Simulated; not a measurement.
# P2H4: results and run times by method

P2H4 has 6 atoms, and is taken here as neutral and with spin multiplicity 1. A run at the PBE0-D4/def2-TZVP level (98 basis functions) took 1.8 s, on 1 thread of an AMD EPYC 7R43 (Zen 3). Every run below took under ten seconds.

Neighbour distances: P–P 2.23 Å, P–H 1.42 Å. No bond of normal length joins P2H3 and H, which come within 1.77 Å. Single point with forces, computed with an electronic-structure code. Settings: def2-TZVP (98 functions). PBE0-D4 took 1.8 s on 1 thread of an AMD EPYC 7R43 (Zen 3). Result: energy −684.82388 hartree, dipole 0.40 D.

Another geometry was used too. Neighbour distances: P–P 2.23 Å, P–H 1.41 Å. No bond of normal length joins P2H3 and H, which come within 1.75 Å. Single point with forces, computed with an electronic-structure code. Settings: def2-TZVP (98 functions). HF took 0.44 s on 1 thread of an AMD EPYC 9R45 (Zen 5). Result: energy −683.77623 hartree, dipole 0.58 D.

The PBE0-D4 run was launched with `dft run input.yaml --threads 1 --pin off --max-ram 2560MiB --backend cpu --events-out ev --progress --plain --runs-dir out`.

Times are wall-clock times, each measured once on a shared host, where other jobs can slow it. The program was a development build of December 2026, and later builds may differ in speed. Unless noted, its times include a search for a lower state from other starts. Results belong to these settings; their convergence is not shown here.
